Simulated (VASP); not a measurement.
# Timings for NdSn3: PBE and r²SCAN

The system is a crystal of composition NdSn3. A run at the r²SCAN level (4 atoms, 8×8×8 k mesh) took 12 min in VASP, with 4 MPI ranks on an Intel Xeon Platinum 8559C (Emerald Rapids).

Cell: 4 atoms, space group Pm-3m, edges of 4.730 Å, angles of 90°, 26.45 Å³ per atom. Single points with populations, computed with VASP 6.6.1. Settings: spin-polarised.
- PBE (plane waves to 600 eV with PAW (Nd, Sn_d); 4×4×4 mesh): 3.9 min with 1 MPI rank on an AMD EPYC 7R13 (Zen 3); no gap, pressure 0.6 GPa, net moment 3.49 μB
- r²SCAN (plane waves to 800 eV with PAW (Nd, Sn_d); 8×8×8 mesh): 12 min with 4 MPI ranks on an Intel Xeon Platinum 8559C (Emerald Rapids); no gap, pressure 0.7 GPa, net moment 3.42 μB

No cost ratio is given, since the runs differ in hardware and settings. The time of r²SCAN includes a first step with PBE, which took 5.5 min.

Each step of the r²SCAN run was launched with `mpirun -np 4 vasp_std > vasp.out`.

Times are wall-clock times, each measured once on a host shared with other jobs, which makes it rough. Some runs may not have reached the lowest state. The results hold for the settings shown, and need not be converged.
